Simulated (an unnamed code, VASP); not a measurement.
# How long does r²SCAN take for MgMnF6?

The system is a crystal of composition MgMnF6. A run at the r²SCAN level (8 atoms, 6×6×6 k mesh) finished in 5.8 min in VASP, with 1 MPI rank on an Intel Xeon 6975P-C (Granite Rapids).

Starting cell: 8 atoms, space group R-3, edges of 5.236 Å, angles of 56.2°, 11.56 Å³ per atom. Relaxation of cell and atoms, run with the unnamed code. Further output: populations. Settings: plane waves to 420 eV with PAW; a 6×6×6 k mesh; spin-polarised; PBE. Result: relaxed volume 12.72 Å³/atom, gap 2.28 eV, net moment 3.00 μB.

Another cell: 8 atoms, space group R-3, edges of 5.008, 5.008 and 5.470 Å, angles of 117.2°, 90° and 120°, 12.60 Å³ per atom. Single point with forces, stress and populations, computed with VASP 6.6.1. Settings: plane waves to 520 eV with PAW (F, Mg, Mn_pv); a 6×6×6 k mesh; no spin polarisation. r²SCAN took 5.8 min with 1 MPI rank on an Intel Xeon 6975P-C (Granite Rapids). Result: no gap, pressure −11.0 GPa, largest force 0.992 eV/Å.

The forces show that the atoms are well away from equilibrium. The time of r²SCAN includes a first step with PBE, which took 1.7 min.

Each step of the r²SCAN run was launched with `mpirun -np 1 vasp_std > vasp.out`.

Each time is the wall time of a single run on a shared host, where other jobs can slow it. The unnamed code was a development build of December 2026. Gaps are read on the k mesh, which can miss the band edges. Results belong to these settings; their convergence is not shown here.
